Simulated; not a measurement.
# How long does r²SCAN take for BSiAsH4?

BSiAsH4 (SMILES [SiH2+][BH-]=[AsH]) has 7 atoms, and is taken here as neutral and with spin multiplicity 1. A run at the r²SCAN-D4/def2-SVP level (84 basis functions) took 4.5 s, on 1 thread of an AMD EPYC (Zen 3). Every run below took under ten seconds.

Neighbour distances include: B–As 1.91 Å, B–Si 1.89 Å, As–H 1.53 Å, Si–H 1.48 Å. Single points, computed with an electronic-structure code. Each one ran with 1 thread of an AMD EPYC (Zen 3).

| Method | Basis | Energy (hartree) | HOMO–LUMO gap (eV) | Wall time | Notes |
| --- | --- | --- | --- | --- | --- |
| r²SCAN-D4 | def2-SVP (84 functions) | −2552.11111 | 1.93 | 4.5 s | no search from other starts |
| HF | STO-3G (36 functions) | −2521.47375 | – | 0.68 s |  |

No cost ratio is given, since the runs differ in settings.

The r²SCAN-D4/def2-SVP run was launched with `dft run input.yaml --threads 1 --pin off --max-ram 2610MiB --events-out events.jsonl --progress --plain --runs-dir runs`.

Times are wall-clock times, each measured once on a shared host, where other jobs can slow it. The times of the program are those of a development build of December 2026. Unless noted, its times include a search for a lower state from other starts. The results hold for the settings shown, and need not be converged.
